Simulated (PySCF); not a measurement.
# Timings for AsH4: PBE, PBE-QIDH and more

AsH4 has 5 atoms, and is taken here as neutral and with spin multiplicity 2. A run at the PBE-QIDH/def2-TZVPP level (104 basis functions) finished in 38 s in PySCF, on 1 thread of an Intel Xeon at 2.3 GHz.

Neighbour distances: As–H 1.53 Å, H–H 0.75 Å. No bond of normal length joins AsH2 and H2, which come within 3.25 Å. The geometry comes from a search for a transition state. Single points, run with PySCF 2.14.0. Settings: def2-TZVPP (104 functions); unrestricted; density fitting. Each run used 1 thread of an Intel Xeon at 2.3 GHz.

| Method | Energy (hartree) | Dipole (D) | Wall time | Notes |
| --- | --- | --- | --- | --- |
| PBE-D4 | −2237.86217 | 0.25 | 9.9 s |  |
| SVWN5 | −2234.86925 | 0.34 | 4.8 s |  |
| r²SCAN-D4 | −2238.19819 | 0.32 | 18 s |  |
| B3LYP-D4 | −2238.26576 | 0.21 | 15 s |  |
| PBE0-D4 | −2237.93202 | 0.30 | 81 s |  |
| ωB97M-V | −2238.06340 | 0.24 | 38 s |  |
| PBE-QIDH | −2237.56153 | – | 38 s | 14 frozen orbitals |

With matching settings and hardware, r²SCAN-D4 took about 1.9 times as long as PBE-D4, ωB97M-V about 3.9 times and PBE-QIDH about 3.9 times.

The PBE-QIDH run was launched with `python input.py`.

Times are wall-clock times, each measured once on a shared host, where other jobs can slow it. The results hold for the settings shown, and need not be converged.
